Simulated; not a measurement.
# Timings for C5H9: r²SCAN, CCSD(T) and more

C5H9 (SMILES CC=C[CH+]C) has 14 atoms, and is taken here with a charge of +1 and with spin multiplicity 1. A run at the CCSD(T)/def2-SVP level (115 basis functions) needed 11 s, on 2 threads of an Arm Neoverse V2. Every run below took under a minute.

Neighbour distances: C–C 1.39 to 1.47 Å, C–H 1.09 to 1.10 Å. Single points, run with an electronic-structure code. Each run used 2 threads of an Arm Neoverse V2.

| Method | Basis | Energy (hartree) | Correlation energy (hartree) | HOMO–LUMO gap (eV) | Wall time | Notes |
| --- | --- | --- | --- | --- | --- | --- |
| PBE0 | def2-SVPD (172 functions) | −195.26773 | – | 5.35 | 3.9 s | also forces |
| MP2 | def2-TZVPP (281 functions) | −195.18196 | −0.79991 | – | 6.0 s | 5 frozen orbitals |
| CCSD(T) | def2-SVP (115 functions) | −194.91371 | −0.74634 | – | 11 s | 5 frozen orbitals |

No ratio to PBE0/def2-SVPD is drawn for MP2/def2-TZVPP or CCSD(T)/def2-SVP, since the runs differ in settings.

Another geometry was used too. Neighbour distances: C–C 1.38 to 1.45 Å, C–H 1.08 to 1.10 Å. Single point, computed with an electronic-structure code. Settings: def2-SVP (115 functions); no search from other starts. r²SCAN-D4 took 1.7 s on 2 threads of an Arm Neoverse V2. Result: energy −195.36671 hartree.

The CCSD(T)/def2-SVP run was launched with `dft run input.yaml --threads 2 --pin off --max-ram 4350MiB --events-out events.jsonl --progress --plain --runs-dir runs`.

Times are wall-clock times, each measured once on a shared host, where other jobs can slow it. The program was a development build of December 2026, and later builds may differ in speed. Unless noted, its times include a search for a lower state from other starts. Results belong to these settings; their convergence is not shown here.
